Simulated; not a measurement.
What ωB97X-V and ωB97M-V cost for C10H7Br

C10H7Br (SMILES Brc1cccc2ccccc12) has 18 atoms, and is taken here as neutral and with spin multiplicity 3, which need not be its ground state. A run at the ωB97M-V/aug-pcseg-2 level (680 basis functions) took 67 s, on one NVIDIA H100 GPU and 4 threads of an AMD EPYC 7R13 (Zen 3).

Neighbour distances: C–Br 1.89 Å, C–C 1.37 to 1.43 Å, C–H 1.08 Å. Single points, computed with an electronic-structure code. Settings: unrestricted. Each run used one NVIDIA H100 GPU and 4 threads of an AMD EPYC 7R13 (Zen 3).

Method   Basis                        Energy (hartree)  Dipole (D)  Wall time  Notes
ωB97M-V  aug-pcseg-2 (680 functions)  −2959.19044       –           67 s
ωB97X-V  aug-cc-pVTZ (680 functions)  −2959.15024       1.49        79 s       also forces

No cost ratio is given, since the runs differ in settings.

The ωB97M-V/aug-pcseg-2 run was launched with:
    dft run in.yaml --threads 4 --pin off --events-out ev --progress --plain --max-ram 66560MiB --backend cuda --devices 0, --max-vram 37GiB

Times are wall-clock times, each measured once on a shared host, where other jobs can slow it. Other jobs may have used the GPU too. The times of the program are those of a development build of December 2026. Unless noted, its times include a search for a lower state from other starts. The results hold for the settings shown, and need not be converged.
